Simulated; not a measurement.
Ca5Se4 at 3 levels of theory: results, times and hardware

Ca5Se4 has 9 atoms, and is taken here as neutral and with spin multiplicity 3, which need not be its ground state. A run at the PBE0-D4/def2-SVP level (248 basis functions) needed 61 s, on 4 threads of an Arm Neoverse V1. Every run below took under five minutes.

Neighbour distances: Ca–Se 2.71 to 2.94 Å, Ca–Ca 3.42 to 4.20 Å. Single points, computed with an electronic-structure code. Settings: def2-SVP (248 functions); unrestricted; no search from other starts. Each one ran with 4 threads of an Arm Neoverse V1.

Method     Energy (hartree)  Wall time  Notes
PBE-D4     −12990.60423      69 s       started from an earlier run
r²SCAN-D4  −12992.97964      81 s       started from an earlier run
PBE0-D4    −12991.14967      61 s

No ratio to PBE-D4 is drawn for r²SCAN-D4 or PBE0-D4, because of different settings or a start from an earlier run.

The PBE0-D4 run was launched with:
    dft run in.yaml --threads 4 --pin off --events-out ev --progress --plain --max-ram 6963MiB

Times are wall-clock times, each measured once on a shared host, where other jobs can slow it. The times of the program are those of a development build of December 2026. Results belong to these settings; their convergence is not shown here.
